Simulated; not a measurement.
# The cost of calculations on InH2F3

The system is a crystal of composition InH2F3. A run at the HSE06 level (6 atoms, 6×6×6 k mesh) needed 34 min, on 1 thread of an Arm Neoverse N1.

Cell: 6 atoms, space group R-3m, edges of 4.210 Å, angles of 89.4°, 12.43 Å³ per atom. Single points, run with an electronic-structure code. Settings: a 6×6×6 k mesh; no spin polarisation. Each one ran with 1 thread of an Arm Neoverse N1.
- PBE (plane waves to 420 eV with PAW; started from an earlier run; also bands on a path): 13 s; gap 3.83 eV
- r²SCAN (plane waves to 500 eV with PAW; also forces and stress): 15 s; gap 4.77 eV, pressure −3.9 GPa, largest force 0.206 eV/Å
- HSE06 (plane waves to 420 eV with PAW; also forces, stress, bands on a path, DOS, populations and fields on a grid): 34 min; gap 6.01 eV, pressure −3.2 GPa, largest force 0.204 eV/Å

No ratio to PBE is drawn for r²SCAN or HSE06, since the runs differ in settings. From PBE to HSE06 the gap goes from 3.83 to 6.01 eV.

The HSE06 run was launched with `dft run input.yaml --threads 1 --pin off --max-ram 2560MiB --backend cpu --events-out ev --progress --plain --runs-dir out`.

Each time is the wall time of a single run on a host shared with other jobs, which makes it rough. The program was a development build of December 2026, and later builds may differ in speed. Gaps are read on the k mesh, which can miss the band edges. Results belong to these settings; their convergence is not shown here.
